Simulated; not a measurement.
Timings for CH7FGeO: PBE, CCSD(T) and more

CH7FGeO has 11 atoms, and is taken here as neutral and with spin multiplicity 1. A run at the CCSD(T)/def2-TZVPP level (239 basis functions) finished in 22 s, on 8 threads of an Intel Xeon 6975P-C (Granite Rapids). Every run below took under a minute.

Neighbour distances include: Ge–F 2.08 Å, Ge–O 2.03 Å, Ge–C 1.93 Å, Ge–H 1.54 to 1.57 Å. The geometry comes from a search for a transition state. Single points, computed with an electronic-structure code. Hardware for each run: 8 threads of an Intel Xeon 6975P-C (Granite Rapids).

Method     Basis                       Energy (hartree)  Correlation energy (hartree)  HOMO–LUMO gap (eV)  Wall time  Notes
BLYP-D4    def2-TZVPP (239 functions)  −2294.50764       –                             –                   0.60 s
PBE-D4     def2-TZVPP (239 functions)  −2293.94485       –                             –                   0.60 s
B97M-V     def2-TZVPP (239 functions)  −2294.04340       –                             –                   1.9 s
r²SCAN-D4  def2-TZVPP (239 functions)  −2294.38079       –                             –                   1.0 s
HF         STO-3G (40 functions)       −2265.03973       –                             –                   0.10 s
B3LYP-D4   def2-TZVPP (239 functions)  −2294.55626       –                             –                   0.80 s
PBE0-D4    def2-TZVPP (239 functions)  −2294.00497       –                             7.93                0.85 s
ωB97M-V    def2-TZVPP (239 functions)  −2294.28855       –                             –                   1.9 s
PBE-QIDH   def2-TZVPP (239 functions)  −2293.64928       –                             –                   1.6 s      12 frozen orbitals
MP2        def2-QZVPP (470 functions)  −2293.04601       −1.29785                      –                   6.5 s      12 frozen orbitals
RPA@PBE    def2-TZVPP (239 functions)  −2293.16499       −1.53974                      –                   1.5 s      12 frozen orbitals
CCSD(T)    def2-TZVPP (239 functions)  −2292.72994       −1.03417                      –                   22 s       12 frozen orbitals

On like hardware and at like settings, PBE-QIDH/def2-TZVPP took about 0.84 times as long as B97M-V/def2-TZVPP, RPA@PBE/def2-TZVPP about 0.81 times and CCSD(T)/def2-TZVPP about 12 times. A ratio under one can come from fewer iterations or a quieter host. No ratio to B97M-V/def2-TZVPP is drawn for B3LYP-D4/def2-TZVPP, PBE0-D4/def2-TZVPP or MP2/def2-QZVPP, because of different settings or a very short run.

The CCSD(T)/def2-TZVPP run was launched with:
    dft run in.yaml --threads 8 --pin off --events-out ev --progress --plain --max-ram 19148MiB

Each time is the wall time of a single run on a host shared with other jobs, which makes it rough. The program was a development build of December 2026, and later builds may differ in speed. Unless noted, its times include a search for a lower state from other starts. Results belong to these settings; their convergence is not shown here.
